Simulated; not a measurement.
CeP2 at 3 levels of theory: results, times and hardware

The system is a crystal of composition CeP2. A run at the r²SCAN level (12 atoms, 6×4×4 k mesh) needed 53 s, on 4 threads of an Intel Xeon at 2.8 GHz (Skylake/Cascade Lake). Every run below took under a minute.

Cell: 12 atoms, space group P2_1/c, edges of 4.035, 6.368 and 10.022 Å, angles of 90°, 106.9° and 90°, 20.53 Å³ per atom. Single points with forces, stress and populations, run with an electronic-structure code. Settings: a 6×4×4 k mesh; no spin polarisation. Hardware for each run: 4 threads of an Intel Xeon at 2.8 GHz (Skylake/Cascade Lake).

Method  Basis        Gap (eV)  Pressure (GPa)  Largest force (eV/Å)  Wall time  Notes
LDA     PAW, 420 eV  none      −5.4            0.060                 13 s
PBEsol  PAW, 420 eV  none      −3.8            0.020                 13 s
r²SCAN  PAW, 500 eV  none      0.0             0.199                 53 s       also fields on a grid

No ratio to LDA is drawn for r²SCAN, since the runs differ in settings.

The r²SCAN run was launched with:
    dft run input.yaml --threads 4 --pin off --max-ram 8192MiB --backend cpu --events-out ev --progress --plain --runs-dir out

Each time is the wall time of a single run on a shared host, where other jobs can slow it. The times of the program are those of a development build of December 2026. Results belong to these settings; their convergence is not shown here.
